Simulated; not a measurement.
# The cost of calculations on MoNH2O2Cl

MoNH2O2Cl has 7 atoms, and is taken here as neutral and with spin multiplicity 1. A run at the r²SCAN-D4/def2-SVP level (101 basis functions) took 2.1 s, on 2 threads of an Arm Neoverse V1. Every run below took under ten seconds.

Neighbour distances include: Mo–Cl 2.14 Å, Mo–O 1.87 Å, Mo–N 1.88 Å, O–O 1.35 Å. Single points, computed with an electronic-structure code. Each one ran with 2 threads of an Arm Neoverse V1.

| Method | Basis | Energy (hartree) | HOMO–LUMO gap (eV) | Wall time | Notes |
| --- | --- | --- | --- | --- | --- |
| r²SCAN-D4 | def2-SVP (101 functions) | −734.38635 | 0.60 | 2.1 s | no search from other starts; core potential |
| HF | STO-3G (53 functions) | −4593.19604 | – | 1.2 s |  |

No cost ratio is given, since the runs differ in settings.

The r²SCAN-D4/def2-SVP run was launched with `dft run input.yaml --threads 2 --pin off --max-ram 5220MiB --events-out events.jsonl --progress --plain --runs-dir runs`.

Each time is the wall time of a single run on a host shared with other jobs, which makes it rough. The program was a development build of December 2026, and later builds may differ in speed. Unless noted, its times include a search for a lower state from other starts. The results hold for the settings shown, and need not be converged.
